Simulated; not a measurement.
# How long does r²SCAN take for C3H4F2O2?

C3H4F2O2 (SMILES COC(=O)C(F)F) has 11 atoms, and is taken here as neutral and with spin multiplicity 1. A run at the r²SCAN-D4/def2-SVP level (118 basis functions) finished in 2.4 s, on 2 threads of an Arm Neoverse V1.

Neighbour distances: C–F 1.35 Å, C–O 1.20 to 1.43 Å, C–C 1.55 Å, C–H 1.09 to 1.10 Å. Single points, computed with an electronic-structure code. Each run used 2 threads of an Arm Neoverse V1.
- r²SCAN-D4 (def2-SVP, 118 functions; no search from other starts): 2.4 s; energy −466.27361 hartree
- HF (STO-3G, 39 functions): 0.20 s; energy −458.28035 hartree

No cost ratio is given, since the runs differ in settings.

The r²SCAN-D4/def2-SVP run was launched with `dft run input.yaml --threads 2 --pin off --max-ram 4350MiB --events-out events.jsonl --progress --plain --runs-dir runs`.

Each time is the wall time of a single run on a shared host, where other jobs can slow it. The times of the program are those of a development build of December 2026. Unless noted, its times include a search for a lower state from other starts. The results hold for the settings shown, and need not be converged.
